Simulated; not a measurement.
# C2H7GaSe: results and run times by method

C2H7GaSe has 11 atoms, and is taken here with a charge of +1 and with spin multiplicity 2. A run at the ωB97X/def2-mTZVPP level (145 basis functions) finished in 12 s, on 4 threads of an Arm Neoverse V2.

Neighbour distances: Ga–Se 2.34 Å, Ga–C 1.96 to 1.97 Å, Se–H 1.47 Å, C–H 1.09 Å. Single points, run with an electronic-structure code. Settings: unrestricted. Each one ran with 4 threads of an Arm Neoverse V2.

| Method | Basis | Energy (hartree) | Wall time | Notes |
| --- | --- | --- | --- | --- |
| wPBEh | aug-pcseg-2 (371 functions) | −4406.01271 | 22 s | no search from other starts; also forces |
| ωB97X | def2-mTZVPP (145 functions) | −4406.63310 | 12 s |  |

No ratio is drawn from the two times, since the runs differ in settings.

The ωB97X/def2-mTZVPP run was launched with `dft run in.yaml --threads 4 --pin off --events-out ev --progress --plain --max-ram 10444MiB`.

Times are wall-clock times, each measured once on a shared host, where other jobs can slow it. The times of the program are those of a development build of December 2026. Unless noted, its times include a search for a lower state from other starts. Results belong to these settings; their convergence is not shown here.
